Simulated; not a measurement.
The cost of calculations on C4H10GaN

C4H10GaN (SMILES C#[C][GaH2-][NH+](C)C) has 16 atoms, and is taken here as neutral and with spin multiplicity 1. A run at the r²SCAN-D4/def2-SVP level (152 basis functions) needed 2.3 s, on 4 threads of an Arm Neoverse V1. Every run below took under ten seconds.

Neighbour distances include: Ga–N 2.12 Å, Ga–C 1.95 Å, C–N 1.46 Å, C–C 1.21 Å. Single points, run with an electronic-structure code. Each one ran with 4 threads of an Arm Neoverse V1.

Method     Basis                     Energy (hartree)  Wall time  Notes
r²SCAN-D4  def2-SVP (152 functions)  −2137.44246       2.3 s      no search from other starts
HF         STO-3G (53 functions)     −2110.01528       0.26 s

No cost ratio is given, since the runs differ in settings.

The r²SCAN-D4/def2-SVP run was launched with:
    dft run input.yaml --threads 4 --pin off --max-ram 7830MiB --events-out events.jsonl --progress --plain --runs-dir runs

Times are wall-clock times, each measured once on a host shared with other jobs, which makes it rough. The times of the program are those of a development build of December 2026. Unless noted, its times include a search for a lower state from other starts. The results hold for the settings shown, and need not be converged.
